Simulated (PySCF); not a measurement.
# C4H5O2Se at 3 levels of theory: results, times and hardware

C4H5O2Se (SMILES C=C([Se]C)C(=O)[O-]) has 12 atoms, and is taken here with a charge of −1 and with spin multiplicity 1. An NMR calculation at the PBE0/def2-SVP level (141 basis functions) needed 17 s in PySCF, on 1 thread of an Intel Xeon at 2.8 GHz.

Neighbour distances: C–Se 1.92 to 1.96 Å, C–O 1.23 Å, C–C 1.33 to 1.57 Å, C–H 1.08 to 1.09 Å. NMR calculations, run with PySCF 2.14.0 (with in-house routines). Settings: density fitting. Hardware for each run: 1 thread of an Intel Xeon at 2.8 GHz.
- BLYP (pcSseg-0, 89 functions; also field gradients and a triplet excitation): 15 s; mean C shielding 69.1 ppm, mean H shielding 30.18 ppm, HOMO–LUMO gap 2.90 eV
- PBE0 (def2-SVP, 141 functions; continuum solvent, chloroform; also field gradients): 17 s; mean C shielding 84.4 ppm, mean H shielding 28.26 ppm, HOMO–LUMO gap 5.67 eV
- mPW1PW91 (ANO-RCC-VDZP, 136 functions; also fields on a grid): 39 s; mean C shielding 76.0 ppm, mean H shielding 28.17 ppm, HOMO–LUMO gap 5.20 eV

No ratio to BLYP/pcSseg-0 is drawn for PBE0/def2-SVP or mPW1PW91/ANO-RCC-VDZP, since the runs differ in settings.

Times are wall-clock times, each measured once on a shared host, where other jobs can slow it. Results belong to these settings; their convergence is not shown here.
